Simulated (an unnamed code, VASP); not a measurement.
# Timings for HfN2: r²SCAN

The system is a crystal of composition HfN2. A relaxation of cell and atoms at the r²SCAN level (6 atoms, 8×8×12 k mesh) finished in 3.6 min in the unnamed code, on 1 thread of an Arm Neoverse V2.

Starting cell: 6 atoms, space group P4_2/mnm, edges of 4.939, 4.939 and 3.288 Å, angles of 90°, 13.37 Å³ per atom. Relaxation of cell and atoms, computed with the unnamed code. Settings: plane waves to 500 eV with PAW; an 8×8×12 k mesh; no spin polarisation. r²SCAN took 3.6 min on 1 thread of an Arm Neoverse V2. Result: relaxed volume 13.66 Å³/atom, no gap.

Starting cell: 6 atoms, space group P4_2/mnm, edges of 4.889, 4.889 and 3.252 Å, angles of 90°, 12.96 Å³ per atom. Relaxation of cell and atoms, run with VASP 6.6.1. Settings: plane waves to 600 eV with PAW (Hf_pv, N); an 8×8×12 k mesh; no spin polarisation; LDA. Result: relaxed volume 13.07 Å³/atom, no gap.

The r²SCAN run was launched with `dft run input.yaml --threads 1 --pin off --max-ram 2560MiB --backend cpu --events-out ev --progress --plain --runs-dir out`.

Each time is the wall time of a single run on a host shared with other jobs, which makes it rough. The unnamed code was a development build of December 2026, and later builds may differ in speed. The results hold for the settings shown, and need not be converged.
